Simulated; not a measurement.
# How long does r²SCAN take for Ta2O5?

The system is a periodic cell of composition Ta2O5. A run at the r²SCAN level (21 atoms, 4×5×4 k mesh) took 4.4 min, on 1 thread of an Intel Xeon Platinum 8259CL (Cascade Lake). Every run below took under five minutes.

Cell: 21 atoms, space group P1, edges of 6.925, 7.153 and 7.284 Å, angles of 62.3°, 89.2° and 62.8°, 13.10 Å³ per atom. Single points with forces, stress, populations and field gradients, run with an electronic-structure code. Settings: a 4×5×4 k mesh; no spin polarisation. Each one ran with 1 thread of an Intel Xeon Platinum 8259CL (Cascade Lake).
- PBE (plane waves to 420 eV with PAW): 2.3 min; gap 3.07 eV, pressure −1.4 GPa, largest force 0.191 eV/Å
- r²SCAN (plane waves to 500 eV with PAW): 4.4 min; gap 3.46 eV, pressure −7.0 GPa, largest force 0.443 eV/Å

No cost ratio is given, since the runs differ in settings.

The r²SCAN run was launched with `dft run input.yaml --threads 1 --pin off --max-ram 3072MiB --backend cpu --events-out ev --progress --plain --runs-dir out`.

Each time is the wall time of a single run on a shared host, where other jobs can slow it. The times of the program are those of a development build of December 2026. Gaps are read on the k mesh, which can miss the band edges. The results hold for the settings shown, and need not be converged.
